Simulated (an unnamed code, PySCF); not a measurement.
C3H13B2NO: results and run times by method

C3H13B2NO (SMILES CBCCO[BH2-][NH3+]) has 20 atoms, and is taken here as neutral and with spin multiplicity 1.

Neighbour distances include: C–O 1.40 Å, B–O 1.42 Å, C–C 1.55 Å, B–N 1.75 Å. Single points, computed with the unnamed code. Hardware for each run: 2 threads of an Intel Xeon Platinum 8488C (Sapphire Rapids).

Method     Basis                     Energy (hartree)  Wall time  Notes
r²SCAN-D4  def2-SVP (163 functions)  −301.44124        2.3 s      no search from other starts
HF         STO-3G (48 functions)     −296.16630        0.34 s

No cost ratio is given, since the runs differ in settings.

Another geometry was used too. Neighbour distances include: C–O 1.40 Å, B–O 1.40 Å, C–C 1.53 Å, B–N 1.82 Å. NMR calculation with field gradients, computed with PySCF 2.14.0 (with in-house routines). Settings: pcSseg-1 (184 functions); density fitting; PBE0. Result: mean C shielding 144.3 ppm, mean H shielding 28.98 ppm, HOMO–LUMO gap 6.32 eV.

The r²SCAN-D4/def2-SVP run was launched with:
    dft run input.yaml --threads 2 --pin off --max-ram 5220MiB --events-out events.jsonl --progress --plain --runs-dir runs

Times are wall-clock times, each measured once on a host shared with other jobs, which makes it rough. The times of the unnamed code are those of a development build of December 2026. Unless noted, its times include a search for a lower state from other starts. The results hold for the settings shown, and need not be converged.
